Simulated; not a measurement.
# CdO: results and run times by method

The system is a crystal of composition CdO. A run at the HSE06 level (2 atoms, 6×6×6 k mesh) needed 12 s, on 2 threads of an Arm Neoverse V1. Every run below took under a minute.

Cell: 2 atoms, space group Pm-3m, edges of 2.889 Å, angles of 90°, 12.05 Å³ per atom. Single points with forces and stress, computed with an electronic-structure code. Settings: no spin polarisation.

| Method | Basis | k mesh | Gap (eV) | Pressure (GPa) | Wall time | Hardware | Notes |
| --- | --- | --- | --- | --- | --- | --- | --- |
| PBE | PAW, 420 eV | 8×8×8 | none | 6.4 | 0.87 s | 2 threads, Arm Neoverse V1 | also bands on a path |
| r²SCAN | PAW, 500 eV | 6×6×6 | none | 0.0 | 1.3 s | 4 threads, Arm Neoverse N1 |  |
| HSE06 | PAW, 420 eV | 6×6×6 | none | −0.2 | 12 s | 2 threads, Arm Neoverse V1 |  |

No ratio to PBE is drawn for r²SCAN or HSE06, since the runs differ in hardware or settings.

Starting cell: 2 atoms, space group Pm-3m, edges of 2.933 Å, angles of 90°, 12.61 Å³ per atom. Relaxation of cell and atoms, run with an electronic-structure code. Further output: fields on a grid. Settings: plane waves to 500 eV with PAW; an 8×8×8 k mesh; no spin polarisation. r²SCAN took 6.7 s on 2 threads of an Arm Neoverse V1. Result: relaxed volume 12.05 Å³/atom, no gap.

The HSE06 run was launched with `dft run input.yaml --threads 2 --pin off --max-ram 2211MiB --backend cpu --events-out ev --progress --plain --runs-dir out`.

Each time is the wall time of a single run on a host shared with other jobs, which makes it rough. The program was a development build of December 2026, and later builds may differ in speed. The results hold for the settings shown, and need not be converged.
